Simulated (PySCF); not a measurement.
# C5H10N2Si2 at 2 levels of theory: results, times and hardware

C5H10N2Si2 (SMILES N[SiH]([SiH3])c1ccccn1) has 19 atoms, and is taken here as neutral and with spin multiplicity 1. An NMR calculation at the PBE0/pcSseg-1 level (217 basis functions) took 52 s in PySCF, on 1 thread of an Arm Neoverse V2. Every run below took under five minutes.

Neighbour distances include: Si–Si 2.35 Å, Si–N 1.74 Å, Si–C 1.89 Å, C–N 1.33 to 1.34 Å. TDDFT calculation with polarisability, computed with PySCF 2.14.0 (with in-house routines). Settings: def2-SVPD (268 functions); density fitting; continuum solvent, cyclohexane. CAM-B3LYP (6 singlets) took 1.7 min on 1 thread of an Arm Neoverse V2. Result: lowest singlet excitation 4.74 eV, HOMO–LUMO gap 8.19 eV.

The geometry is the same as above. NMR calculation, run with PySCF 2.14.0 (with in-house routines). Settings: pcSseg-1 (217 functions); density fitting; continuum solvent, methanol. PBE0 took 52 s on 1 thread of an Arm Neoverse V2. Result: mean C shielding 36.9 ppm, mean H shielding 26.22 ppm, HOMO–LUMO gap 5.83 eV.

Times are wall-clock times, each measured once on a host shared with other jobs, which makes it rough. The results hold for the settings shown, and need not be converged.
